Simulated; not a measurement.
# CH4FOSi at 11 levels of theory: results, times and hardware

CH4FOSi has 8 atoms, and is taken here with a charge of +1 and with spin multiplicity 1. A run at the CCSD(T)/def2-SVP level (80 basis functions) took 4.5 s, on 1 thread of an Intel Xeon Platinum 8259CL (Cascade Lake). Every run below took under ten seconds.

Neighbour distances include: Si–F 1.59 Å, Si–O 1.80 Å, Si–C 1.83 Å, C–O 1.56 Å. Single points, computed with an electronic-structure code. Settings: def2-SVP (80 functions). Each run used 1 thread of an Intel Xeon Platinum 8259CL (Cascade Lake).

| Method | Energy (hartree) | Correlation energy (hartree) | Wall time | Notes |
| --- | --- | --- | --- | --- |
| PBE | −504.17385 | – | 1.8 s |  |
| SVWN5 | −501.85166 | – | 0.85 s |  |
| r²SCAN | −504.42026 | – | 2.8 s |  |
| HF | −502.92908 | – | 0.77 s |  |
| B3LYP | −504.56996 | – | 1.9 s |  |
| PBE0-D4 | −504.20889 | – | 1.8 s |  |
| ωB97M-V | −504.46162 | – | 6.9 s |  |
| B2PLYP | −504.24224 | – | 3.3 s | 8 frozen orbitals |
| MP2 | −503.52254 | −0.59345 | 0.99 s | 8 frozen orbitals |
| RPA@PBE | −503.82130 | −0.93311 | 2.8 s | 8 frozen orbitals |
| CCSD(T) | −503.56657 | −0.63749 | 4.5 s | 8 frozen orbitals |

At the same numerical settings on the same kind of machine, r²SCAN took about 1.6 times as long as PBE, and ωB97M-V about 3.8 times. No ratio to PBE is drawn for some of the others, because of different settings, a very short run or possibly different loads on the hosts. MP2 gives 93 % of the correlation energy of CCSD(T).

The CCSD(T) run was launched with `dft run run.yaml --threads 1 --pin off --max-ram 3480MiB --events-out events.jsonl --progress --plain --runs-dir runs`.

Each time is the wall time of a single run on a host shared with other jobs, which makes it rough. The program was a development build of December 2026, and later builds may differ in speed. Unless noted, its times include a search for a lower state from other starts. The results hold for the settings shown, and need not be converged.
